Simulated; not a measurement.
# C3H3ClN2O at 2 levels of theory: results, times and hardware

C3H3ClN2O (SMILES On1nccc1Cl) has 10 atoms, and is taken here as neutral and with spin multiplicity 1. A run at the r²SCAN-D4/def2-SVP level (117 basis functions) needed 4.2 s, on 2 threads of an Arm Neoverse N1. Every run below took under ten seconds.

Neighbour distances include: C–Cl 1.70 Å, N–O 1.36 Å, N–N 1.31 Å, C–N 1.33 to 1.34 Å. Single points, run with an electronic-structure code. Hardware for each run: 2 threads of an Arm Neoverse N1.
- r²SCAN-D4 (def2-SVP, 117 functions; no search from other starts): 4.2 s; energy −760.40507 hartree, HOMO–LUMO gap 5.73 eV
- HF (STO-3G, 42 functions): 0.36 s; energy −749.76347 hartree

No cost ratio is given, since the runs differ in settings.

The r²SCAN-D4/def2-SVP run was launched with `dft run input.yaml --threads 2 --pin off --max-ram 5220MiB --events-out events.jsonl --progress --plain --runs-dir runs`.

Each time is the wall time of a single run on a host shared with other jobs, which makes it rough. The program was a development build of December 2026, and later builds may differ in speed. Unless noted, its times include a search for a lower state from other starts. The results hold for the settings shown, and need not be converged.
